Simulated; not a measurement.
# AlSnSi2H4 at 2 levels of theory: results, times and hardware

AlSnSi2H4 has 8 atoms, and is taken here with a charge of +1 and with spin multiplicity 1. A run at the r²SCAN-D4/def2-SVP level (100 basis functions) took 2.2 s, on 2 threads of an Arm Neoverse V2. Every run below took under ten seconds.

Neighbour distances include: Sn–Si 2.61 Å, Al–Sn 2.83 Å, Si–Si 2.24 Å, Si–H 1.50 Å. Single points, run with an electronic-structure code. Each one ran with 2 threads of an Arm Neoverse V2.

| Method | Basis | Energy (hartree) | HOMO–LUMO gap (eV) | Wall time | Notes |
| --- | --- | --- | --- | --- | --- |
| r²SCAN-D4 | def2-SVP (100 functions) | −1037.49263 | 1.50 | 2.2 s | no search from other starts; core potential |
| HF | STO-3G (58 functions) | −6775.48458 | – | 1.0 s |  |

No cost ratio is given, since the runs differ in settings.

The r²SCAN-D4/def2-SVP run was launched with `dft run input.yaml --threads 2 --pin off --max-ram 4350MiB --events-out events.jsonl --progress --plain --runs-dir runs`.

Times are wall-clock times, each measured once on a host shared with other jobs, which makes it rough. The times of the program are those of a development build of December 2026. Unless noted, its times include a search for a lower state from other starts. Results belong to these settings; their convergence is not shown here.
